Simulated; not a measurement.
# C3H6OSi: results and run times by method

C3H6OSi has 11 atoms, and is taken here as neutral and with spin multiplicity 1. A run at the CCSD(T)/def2-TZVPP level (250 basis functions) needed 61 s, on 4 threads of an Intel Xeon Platinum 8488C (Sapphire Rapids).

Neighbour distances include: Si–C 1.87 Å, C–O 1.20 Å, C–C 1.34 to 1.49 Å, Si–H 1.48 to 1.49 Å. Single points, computed with an electronic-structure code. Hardware for each run: 4 threads of an Intel Xeon Platinum 8488C (Sapphire Rapids).

| Method | Basis | Energy (hartree) | Correlation energy (hartree) | HOMO–LUMO gap (eV) | Dipole (D) | Wall time | Notes |
| --- | --- | --- | --- | --- | --- | --- | --- |
| LDA | def2-TZVPP (250 functions) | −479.87758 | – | 2.73 | – | 0.90 s |  |
| BLYP-D4 | def2-TZVPP (250 functions) | −482.63988 | – | 2.89 | – | 1.4 s |  |
| B97M-V | def2-TZVPP (250 functions) | −482.59300 | – | 3.53 | – | 3.9 s |  |
| r²SCAN-D4 | def2-TZVPP (250 functions) | −482.55063 | – | 3.27 | 2.22 | 2.6 s | also forces |
| CAM-B3LYP-D4 | def2-TZVPP (250 functions) | −482.60756 | – | 8.07 | – | 2.2 s |  |
| HSE06-D4 | def2-TZVPP (250 functions) | −482.32469 | – | 4.63 | – | 2.4 s |  |
| PBE0-D4 | def2-TZVPP (250 functions) | −482.34215 | – | 5.43 | – | 1.8 s |  |
| B2PLYP | def2-TZVPP (250 functions) | −482.41055 | – | – | – | 3.1 s | 9 frozen orbitals |
| MP2 | def2-QZVPP (478 functions) | −481.84721 | −0.88648 | – | – | 18 s | 9 frozen orbitals |
| RPA@PBE | def2-TZVPP (250 functions) | −482.26102 | −1.37933 | – | – | 3.4 s | 9 frozen orbitals |
| CCSD(T) | def2-TZVPP (250 functions) | −481.85145 | −0.90820 | – | – | 61 s | 9 frozen orbitals |

At the same numerical settings on the same kind of machine, B2PLYP/def2-TZVPP took about 2.3 times as long as BLYP-D4/def2-TZVPP, RPA@PBE/def2-TZVPP about 2.5 times and CCSD(T)/def2-TZVPP about 45 times. No ratio to BLYP-D4/def2-TZVPP is drawn for r²SCAN-D4/def2-TZVPP or MP2/def2-QZVPP, since the runs differ in settings.

The CCSD(T)/def2-TZVPP run was launched with `dft run in.yaml --threads 4 --pin off --events-out ev --progress --plain --max-ram 10444MiB`.

Each time is the wall time of a single run on a host shared with other jobs, which makes it rough. The program was a development build of December 2026, and later builds may differ in speed. Unless noted, its times include a search for a lower state from other starts. Results belong to these settings; their convergence is not shown here.
